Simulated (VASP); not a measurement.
# Timings for Pt18: PBE, r²SCAN and more

The system is a slab of composition Pt18. A run at the r²SCAN level (18 atoms, 5×14×1 k mesh) took 2.3 h in VASP, with 1 MPI rank on an AMD EPYC (Zen 5).

Cell: 18 atoms, edges of 8.316, 2.772 and 26.107 Å, angles of 90°. Single points with forces and stress, run with VASP 6.6.1. Settings: a 5×14×1 k mesh; no spin polarisation.

| Method | Basis | Gap (eV) | Largest force (eV/Å) | Wall time | Hardware | Notes |
| --- | --- | --- | --- | --- | --- | --- |
| LDA | PAW (Pt), 400 eV | none | 0.890 | 43 min | 1 MPI rank, Intel Xeon (Emerald Rapids) |  |
| PBE | PAW (Pt), 400 eV | none | 0.027 | 41 min | 1 MPI rank, AMD EPYC (Zen 5) |  |
| r²SCAN | PAW (Pt), 440 eV | none | 0.357 | 2.3 h | 1 MPI rank, AMD EPYC (Zen 5) | also fields on a grid |

No ratio to PBE is drawn for r²SCAN, since the runs differ in settings. The time of r²SCAN includes a first step with PBE, which took 39 min.

Each step of the r²SCAN run was launched with `mpirun -np 1 vasp_std > vasp.out`.

Times are wall-clock times, each measured once on a host shared with other jobs, which makes it rough. The results hold for the settings shown, and need not be converged.
